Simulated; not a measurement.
How long does CCSD(T) take for CHBO?

CHBO (SMILES [CH+]=[B-]=O) has 4 atoms, and is taken here as neutral and with spin multiplicity 3, which need not be its ground state. A run at the CCSD(T)/def2-TZVPP level (107 basis functions) needed 6.9 s, on 1 thread of an Intel Xeon 6975P-C (Granite Rapids).

Neighbour distances: B–O 1.22 Å, B–C 1.45 Å, C–H 1.07 Å. Single points, run with an electronic-structure code. Settings: unrestricted. Hardware for each run: 1 thread of an Intel Xeon 6975P-C (Granite Rapids).

Method   Basis                       Energy (hartree)  Correlation energy (hartree)  Dipole (D)  Wall time  Notes
PBE0     def2-TZVPD (123 functions)  −138.59292        –                             3.66        1.7 s      also forces
CCSD(T)  def2-TZVPP (107 functions)  −138.47316        −0.45693                      –           6.9 s      3 frozen orbitals

No cost ratio is given, since the runs differ in settings.

The CCSD(T)/def2-TZVPP run was launched with:
    dft run input.yaml --threads 1 --pin off --max-ram 2610MiB --events-out events.jsonl --progress --plain --runs-dir runs

Each time is the wall time of a single run on a shared host, where other jobs can slow it. The times of the program are those of a development build of December 2026. Unless noted, its times include a search for a lower state from other starts. The results hold for the settings shown, and need not be converged.
